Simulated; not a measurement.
# BSi2H5F2: results and run times by method

BSi2H5F2 (SMILES F[SiH](F)B[SiH3]) has 10 atoms, and is taken here as neutral and with spin multiplicity 1. A run at the CCSD(T)/def2-SVP level (103 basis functions) took 4.8 s, on 2 threads of an Intel Xeon 6975P-C (Granite Rapids).

Neighbour distances: Si–F 1.62 to 1.63 Å, B–Si 2.01 Å, Si–H 1.49 to 1.50 Å, B–H 1.21 Å. Single points, computed with an electronic-structure code. Hardware for each run: 2 threads of an Intel Xeon 6975P-C (Granite Rapids).
- MP2 (def2-TZVPP, 247 functions; 13 frozen orbitals): 3.6 s; energy −805.39055 hartree, correlation energy −0.83660 hartree
- CCSD(T) (def2-SVP, 103 functions; 13 frozen orbitals): 4.8 s; energy −804.76158 hartree, correlation energy −0.70827 hartree

No cost ratio is given, since the runs differ in settings.

Another geometry was used too. Neighbour distances: Si–F 1.61 Å, B–Si 1.95 to 1.97 Å, Si–H 1.46 to 1.47 Å, B–H 1.17 Å. Single point, computed with an electronic-structure code. Settings: def2-SVP (103 functions); no search from other starts. r²SCAN-D4 took 0.82 s on 2 threads of an Intel Xeon 6975P-C (Granite Rapids). Result: energy −806.06897 hartree, HOMO–LUMO gap 3.26 eV.

The CCSD(T)/def2-SVP run was launched with `dft run input.yaml --threads 2 --pin off --max-ram 4350MiB --events-out events.jsonl --progress --plain --runs-dir runs`.

Times are wall-clock times, each measured once on a host shared with other jobs, which makes it rough. The times of the program are those of a development build of December 2026. Unless noted, its times include a search for a lower state from other starts. The results hold for the settings shown, and need not be converged.
